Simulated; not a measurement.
The cost of calculations on C6H6

C6H6 has 12 atoms, and is taken here with a charge of −1 and with spin multiplicity 2. A run at the PBE0-D4/def2-SVPD level (168 basis functions) took 9.8 s, on 4 threads of an AMD EPYC 7R13 (Zen 3).

Neighbour distances: C–C 1.39 to 1.40 Å, C–H 1.09 Å. Single points, run with an electronic-structure code. Settings: unrestricted. Each one ran with 4 threads of an AMD EPYC 7R13 (Zen 3).

Method     Basis                      Energy (hartree)  Wall time  Notes
LDA        def2-TZVPPD                −230.13671        26 s
PBE-D4     def2-TZVPPD                −231.99273        52 s
r²SCAN-D4  def2-TZVPPD                −232.14765        2.1 min
B3LYP-D4   def2-TZVPPD                −232.31533        87 s
PBE0-D4    def2-SVPD (168 functions)  −231.76294        9.8 s
ωB97M-V    def2-TZVPPD                −232.17289        85 s
B2PLYP     def2-TZVPPD                −232.07273        2.5 min    6 frozen orbitals

No ratio to PBE-D4/def2-TZVPPD is drawn for the higher levels, because of different settings or searches for a lower state.

The PBE0-D4/def2-SVPD run was launched with:
    dft run input.yaml --threads 4 --pin off --max-ram 10240MiB --backend cpu --events-out ev --progress --plain --runs-dir out

Times are wall-clock times, each measured once on a host shared with other jobs, which makes it rough. The times of the program are those of a development build of December 2026. Unless noted, its times include a search for a lower state from other starts. Results belong to these settings; their convergence is not shown here.
